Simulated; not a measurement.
Timings for CH4ClMoNO2: HF and r²SCAN

CH4ClMoNO2 has 10 atoms, and is taken here as neutral and with spin multiplicity 1. A run at the r²SCAN-D4/def2-SVP level (125 basis functions) took 2.0 s, on 2 threads of an Intel Xeon 6975P-C (Granite Rapids). Every run below took under ten seconds.

Neighbour distances include: Mo–Cl 2.16 Å, Mo–O 1.72 to 2.74 Å, Mo–C 2.04 Å, C–N 1.15 Å. Single points, computed with an electronic-structure code. Hardware for each run: 2 threads of an Intel Xeon 6975P-C (Granite Rapids).

Method     Basis                     Energy (hartree)  HOMO–LUMO gap (eV)  Wall time  Notes
r²SCAN-D4  def2-SVP (125 functions)  −773.65039        0.95                2.0 s      no search from other starts; core potential
HF         STO-3G (60 functions)     −4631.70855       –                   0.79 s

No cost ratio is given, since the runs differ in settings.

The r²SCAN-D4/def2-SVP run was launched with:
    dft run input.yaml --threads 2 --pin off --max-ram 5220MiB --events-out events.jsonl --progress --plain --runs-dir runs

Each time is the wall time of a single run on a shared host, where other jobs can slow it. The times of the program are those of a development build of December 2026. Unless noted, its times include a search for a lower state from other starts. Results belong to these settings; their convergence is not shown here.
